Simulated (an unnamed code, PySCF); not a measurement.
# The cost of calculations on C6H8Ge

C6H8Ge (SMILES C=CC#C[C](=C)[GeH3]) has 15 atoms, and is taken here as neutral and with spin multiplicity 1.

Neighbour distances: Ge–C 1.96 Å, C–C 1.21 to 1.41 Å, Ge–H 1.50 Å, C–H 1.08 Å. Single points, computed with the unnamed code. Hardware for each run: 4 threads of an Arm Neoverse V2.

| Method | Basis | Energy (hartree) | Wall time | Notes |
| --- | --- | --- | --- | --- |
| r²SCAN-D4 | def2-SVP (156 functions) | −2309.75382 | 1.8 s | no search from other starts |
| HF | STO-3G (56 functions) | −2280.70033 | 0.24 s |  |

No cost ratio is given, since the runs differ in settings.

Neighbour distances: Ge–C 1.96 Å, C–C 1.21 to 1.41 Å, Ge–H 1.50 Å, C–H 1.08 Å. NMR calculation with field gradients and fields on a grid, computed with PySCF 2.14.0 (with in-house routines). Settings: pcSseg-1 (183 functions); density fitting; PBE0. Result: mean C shielding 62.9 ppm, mean H shielding 26.36 ppm, HOMO–LUMO gap 5.13 eV.

The r²SCAN-D4/def2-SVP run was launched with `dft run input.yaml --threads 4 --pin off --max-ram 7830MiB --events-out events.jsonl --progress --plain --runs-dir runs`.

Times are wall-clock times, each measured once on a shared host, where other jobs can slow it. The unnamed code was a development build of December 2026, and later builds may differ in speed. Unless noted, its times include a search for a lower state from other starts. The results hold for the settings shown, and need not be converged.
